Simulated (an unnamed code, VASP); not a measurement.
# ZrAs at 3 levels of theory: results, times and hardware

The system is a crystal of composition ZrAs. A run at the r²SCANh-D3(BJ) level (2 atoms, 5×5×5 k mesh) finished in 33 min in VASP, with 4 MPI ranks on an Intel Xeon Platinum 8375C (Ice Lake).

Cell: 2 atoms, space group Fm-3m, edges of 3.860 Å, angles of 60°, 20.34 Å³ per atom. Single points, computed with VASP 6.6.1.
- PBE (plane waves to 520 eV with PAW (As, Zr_sv); 8×8×8 mesh; no spin polarisation; also fields on a grid): 20 s with 1 MPI rank on an Intel Xeon Platinum 8488C (Sapphire Rapids); no gap, pressure 0.8 GPa
- r²SCAN (plane waves to 550 eV with PAW (As, Zr_sv); 14×14×14 mesh; no spin polarisation; also fields on a grid): 5.0 min with 1 MPI rank on an AMD EPYC 7R13 (Zen 3); no gap, pressure 0.1 GPa
- r²SCANh-D3(BJ) (plane waves to 440 eV with PAW (As, Zr_sv); 5×5×5 mesh; noncollinear spin; also populations): 33 min with 4 MPI ranks on an Intel Xeon Platinum 8375C (Ice Lake); no gap, pressure −3.3 GPa

No ratio to PBE is drawn for r²SCAN or r²SCANh-D3(BJ), since the runs differ in hardware and settings. The times of r²SCAN and r²SCANh-D3(BJ) include a first step with PBE, which took 56 s and 16 s. A busy host probably lengthened the run of r²SCAN.

Starting cell: 2 atoms, space group Fm-3m, edges of 3.927 Å, angles of 60°, 21.41 Å³ per atom. Relaxation of cell and atoms, computed with the unnamed code. Settings: plane waves to 500 eV with PAW; a 14×14×14 k mesh; no spin polarisation; r²SCAN on 1 thread of an Intel Xeon Platinum 8488C (Sapphire Rapids). Result: relaxed volume 20.33 Å³/atom, no gap.

Each step of the r²SCANh-D3(BJ) run was launched with `mpirun -np 4 vasp_ncl > vasp.out`.

Each time is the wall time of a single run on a shared host, where other jobs can slow it. The unnamed code was a development build of December 2026. Results belong to these settings; their convergence is not shown here.
